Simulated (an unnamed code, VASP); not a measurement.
Timings for Ba3SnS4: PBEsol and r²SCAN

The system is a crystal of composition Ba3SnS4. A relaxation of cell and atoms at the r²SCAN+rVV10 level (8 atoms, 4×4×6 k mesh) finished in 90 min in VASP, with 1 MPI rank on an Intel Xeon.

Starting cell: 8 atoms, space group Cmmm, edges of 7.591, 7.591 and 4.393 Å, angles of 90°, 90° and 109.5°, 29.83 Å³ per atom. Relaxation of cell and atoms, run with VASP 6.6.1. Settings: plane waves to 550 eV with PAW (Ba_sv, S, Sn_d); a 4×4×6 k mesh; no spin polarisation. r²SCAN+rVV10 took 90 min with 1 MPI rank on an Intel Xeon. Result: relaxed volume 31.05 Å³/atom, gap 2.06 eV.

The time of r²SCAN+rVV10 includes a first relaxation with PBE, which took 17 min.

Starting cell: 8 atoms, space group Cmmm, edges of 7.746, 7.746 and 4.495 Å, angles of 90°, 90° and 109.7°, 31.74 Å³ per atom. Relaxation of cell and atoms, run with the unnamed code. Settings: plane waves to 420 eV with PAW; a 4×4×6 k mesh; no spin polarisation; PBEsol. Result: relaxed volume 29.83 Å³/atom, gap 1.67 eV.

Each step of the r²SCAN+rVV10 run was launched with:
    mpirun -np 1 vasp_std > vasp.out

Times are wall-clock times, each measured once on a host shared with other jobs, which makes it rough. Gaps are read on the k mesh, which can miss the band edges. Results belong to these settings; their convergence is not shown here.
